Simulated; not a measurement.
# The cost of calculations on SBr

SBr has 2 atoms, and is taken here as neutral and with spin multiplicity 2. A run at the CCSD(T)/def2-QZVPP level (159 basis functions) took 59 s, on 1 thread of an Arm Neoverse V1.

Neighbour distances: S–Br 2.12 Å. Single points, run with an electronic-structure code. Settings: def2-QZVPP (159 functions). Each one ran with 1 thread of an Arm Neoverse V1.

| Method | Energy (hartree) | Correlation energy (hartree) | Wall time | Notes |
| --- | --- | --- | --- | --- |
| BLYP | −2972.42698 | – | 9.0 s | unrestricted |
| PBE | −2971.83941 | – | 9.0 s | unrestricted |
| B97M-V | −2971.81643 | – | 24 s | unrestricted |
| r²SCAN | −2972.34532 | – | 18 s | unrestricted |
| HF | −2969.99651 | – | 9.5 s | unrestricted |
| B3LYP | −2972.43665 | – | 7.0 s | unrestricted |
| PBE0 | −2971.95170 | – | 7.5 s | unrestricted |
| ωB97M-V | −2972.21876 | – | 23 s | unrestricted |
| B2PLYP | −2971.85101 | – | 14 s | 19 frozen orbitals; unrestricted |
| CCSD(T) | −2970.38287 | −0.39246 | 59 s | 19 frozen orbitals; restricted open-shell |

No ratio to PBE is drawn for the higher levels, because of different settings or searches for a lower state.

The CCSD(T) run was launched with `dft run in.yaml --threads 1 --pin off --events-out ev --progress --plain --max-ram 2393MiB`.

Each time is the wall time of a single run on a shared host, where other jobs can slow it. The program was a development build of December 2026, and later builds may differ in speed. Unless noted, its times include a search for a lower state from other starts. The results hold for the settings shown, and need not be converged.
